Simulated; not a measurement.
# Ag4Se at 8 levels of theory: results, times and hardware

Ag4Se has 5 atoms, and is taken here with a charge of −1 and with spin multiplicity 2. A run at the RPA@PBE/def2-TZVPD level (217 basis functions) finished in 35 s, on 4 threads of an Arm Neoverse N1, building on an earlier run. Every run below took under a minute.

Neighbour distances: Ag–Ag 2.72 to 2.90 Å, Ag–Se 2.51 Å. Single points, run with an electronic-structure code. Settings: def2-TZVPD (217 functions); unrestricted; no search from other starts; core potential; started from an earlier run. Hardware for each run: 4 threads of an Arm Neoverse N1.

| Method | Energy (hartree) | Correlation energy (hartree) | Wall time | Notes |
| --- | --- | --- | --- | --- |
| PBE-D4 | −2989.44425 | – | 15 s | also forces |
| revPBE-D4 | −2989.78418 | – | 14 s |  |
| r²SCAN-D4 | −2989.92792 | – | 30 s |  |
| B3LYP-D4 | −2989.99127 | – | 24 s |  |
| PBE0-D4 | −2989.42448 | – | 27 s |  |
| r²SCANh-D4 | −2989.85330 | – | 41 s |  |
| MP2 | −2986.69605 | −2.25418 | 31 s | 9 frozen orbitals |
| RPA@PBE | −2987.28580 | −2.97051 | 35 s | 9 frozen orbitals |

No ratio to PBE-D4 is drawn for the higher levels, since the runs differ in settings.

The RPA@PBE run was launched with `dft run in.yaml --threads 4 --pin off --events-out ev --progress --plain --max-ram 4787MiB`.

Each time is the wall time of a single run on a host shared with other jobs, which makes it rough. The program was a development build of December 2026, and later builds may differ in speed. The results hold for the settings shown, and need not be converged.
